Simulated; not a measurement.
# C4H12AlN: results and run times by method

C4H12AlN has 18 atoms, and is taken here with a charge of +1 and with spin multiplicity 2. A run at the CCSD(T)/def2-SVP level (148 basis functions) took 16 s, on one NVIDIA H100 GPU and 2 threads of an AMD EPYC 7R13 (Zen 3), building on an earlier run. Every run below took under a minute.

Neighbour distances: Al–N 1.81 Å, Al–C 1.97 Å, C–N 1.45 Å, C–H 1.11 to 1.12 Å. Single points, computed with an electronic-structure code. Settings: unrestricted; no search from other starts.

| Method | Basis | Energy (hartree) | Correlation energy (hartree) | Wall time | Hardware | Notes |
| --- | --- | --- | --- | --- | --- | --- |
| PBE-D4 | def2-TZVP (264 functions) | −456.23509 | – | 8.5 s | 2 threads, AMD EPYC 7R13 (Zen 3) | started from an earlier run |
| PBE0-D4 | def2-TZVP (264 functions) | −456.28927 | – | 15 s | 2 threads, AMD EPYC 7R13 (Zen 3) |  |
| B2PLYP | def2-TZVP (264 functions) | −456.32758 | – | 15 s | 2 threads, AMD EPYC 7R13 (Zen 3) | 10 frozen orbitals; started from an earlier run |
| CCSD(T) | def2-SVP (148 functions) | −455.25656 | −0.88326 | 16 s | 1 × NVIDIA H100 + 2 threads, AMD EPYC 7R13 (Zen 3) | 10 frozen orbitals; started from an earlier run |

No ratio to PBE-D4/def2-TZVP is drawn for PBE0-D4/def2-TZVP, B2PLYP/def2-TZVP or CCSD(T)/def2-SVP, because of different hardware or settings or a start from an earlier run.

The CCSD(T)/def2-SVP run was launched with `dft run in.yaml --threads 2 --pin off --events-out ev --progress --plain --max-ram 32768MiB --backend cuda --devices 0, --max-vram 18GiB`.

Each time is the wall time of a single run on a host shared with other jobs, which makes it rough. Other jobs may have used the GPU too. The program was a development build of December 2026, and later builds may differ in speed. The results hold for the settings shown, and need not be converged.
